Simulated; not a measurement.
# How long does r²SCAN take for C6H7ClF?

C6H7ClF has 15 atoms, and is taken here with a charge of +1 and with spin multiplicity 1. A run at the r²SCAN-D4/def2-SVP level (151 basis functions) finished in 2.4 s, on 4 threads of an Arm Neoverse V2.

Neighbour distances: C–Cl 1.81 to 2.18 Å, C–F 1.36 Å, C–C 1.38 to 1.53 Å, C–H 1.07 to 1.10 Å. Single points, run with an electronic-structure code. Hardware for each run: 4 threads of an Arm Neoverse V2.
- r²SCAN-D4 (def2-SVP, 151 functions; no search from other starts): 2.4 s; energy −791.92752 hartree
- HF (STO-3G, 51 functions): 0.20 s; energy −780.82274 hartree

No cost ratio is given, since the runs differ in settings.

The r²SCAN-D4/def2-SVP run was launched with `dft run input.yaml --threads 4 --pin off --max-ram 7830MiB --events-out events.jsonl --progress --plain --runs-dir runs`.

Times are wall-clock times, each measured once on a shared host, where other jobs can slow it. The times of the program are those of a development build of December 2026. Unless noted, its times include a search for a lower state from other starts. The results hold for the settings shown, and need not be converged.
